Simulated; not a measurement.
# Timings for W31InS63: PBE, HSE06 and more

The system is a supercell of composition W31InS63 with a charge of +1 per cell. A run at the HSE06 level (95 atoms, 1×1×1 shifted k mesh) finished in 1.9 min, on one NVIDIA H100 GPU and 4 threads of an AMD EPYC 7R13 (Zen 3), building on an earlier run.

Cell: 95 atoms, edges of 12.508, 12.508 and 12.165 Å, angles of 90°, 90° and 120°, 17.35 Å³ per atom. Single points with forces, computed with an electronic-structure code. Settings: spin-polarised; total moment held. Hardware for each run: one NVIDIA H100 GPU and 4 threads of an AMD EPYC 7R13 (Zen 3).
- PBE (plane waves to 420 eV with PAW (an earlier set); 2×2×2 shifted mesh; started from an earlier run; also populations, field gradients and analysis of states): 39 s; gap 0.08 eV, largest force 0.146 eV/Å, net moment 2.00 μB
- r²SCAN (plane waves to 500 eV with PAW (an earlier set); 1×1×1 shifted mesh): 7.2 s; gap 0.27 eV, largest force 0.306 eV/Å, net moment 2.00 μB
- HSE06 (plane waves to 420 eV with PAW (an earlier set); 1×1×1 shifted mesh; started from an earlier run; also populations, field gradients and analysis of states): 1.9 min; largest force 0.578 eV/Å

No ratio to PBE is drawn for r²SCAN or HSE06, since the runs differ in settings. At one k point in this cell, the results of HSE06 may be off.

Times are wall-clock times, each measured once on a shared host, where other jobs can slow it. Other jobs may have used the GPU too. The times of the program are those of a development build of December 2026. With spin, its times can include a search for a lower state. Gaps lie between the cell's highest filled and lowest empty level on the k mesh. The results hold for the settings shown, and need not be converged.
